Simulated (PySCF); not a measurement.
# The cost of calculations on YNH3F3

YNH3F3 has 8 atoms, and is taken here as neutral and with spin multiplicity 1. A run at the TPSSh level (102 basis functions) took 5.9 s in PySCF, on 2 threads of an AMD EPYC 9R14 (Zen 4), building on an earlier run. Every run below took under ten seconds.

Neighbour distances: Y–F 2.01 Å, Y–N 2.47 Å, N–H 1.02 Å. Single points with forces, computed with PySCF 2.14.0. Settings: Y def2-SVP with ECP28, F def2-SVP, N def2-SVP, H def2-SVP (102 functions); density fitting; started from an earlier run. Hardware for each run: 2 threads of an AMD EPYC 9R14 (Zen 4).

| Method | Energy (hartree) | HOMO–LUMO gap (eV) | Dipole (D) | Wall time |
| --- | --- | --- | --- | --- |
| HF | −392.42623 | 16.07 | 5.12 | 1.5 s |
| TPSSh | −394.41760 | 7.42 | 5.07 | 5.9 s |

No ratio is drawn from the two times, because of a start from an earlier run.

The TPSSh run was launched with `OMP_NUM_THREADS=2 python run.py`.

Each time is the wall time of a single run on a shared host, where other jobs can slow it. Results belong to these settings; their convergence is not shown here.
